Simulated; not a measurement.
# What HF and r²SCAN cost for CH6FGeNO

CH6FGeNO (SMILES C[NH2+][GeH-](=[O])[F]) has 11 atoms, and is taken here as neutral and with spin multiplicity 1. A run at the r²SCAN-D4/def2-SVP level (118 basis functions) needed 6.3 s, on 2 threads of an AMD EPYC (Zen 3). Every run below took under ten seconds.

Neighbour distances include: Ge–F 1.78 Å, Ge–O 1.58 Å, Ge–N 2.21 Å, C–N 1.46 Å. Single points, run with an electronic-structure code. Hardware for each run: 2 threads of an AMD EPYC (Zen 3).
- r²SCAN-D4 (def2-SVP, 118 functions; no search from other starts): 6.3 s; energy −2347.95171 hartree
- HF (STO-3G, 44 functions): 1.7 s; energy −2318.19465 hartree

No cost ratio is given, since the runs differ in settings.

The r²SCAN-D4/def2-SVP run was launched with `dft run input.yaml --threads 2 --pin off --max-ram 4350MiB --events-out events.jsonl --progress --plain --runs-dir runs`.

Times are wall-clock times, each measured once on a host shared with other jobs, which makes it rough. The times of the program are those of a development build of December 2026. Unless noted, its times include a search for a lower state from other starts. The results hold for the settings shown, and need not be converged.
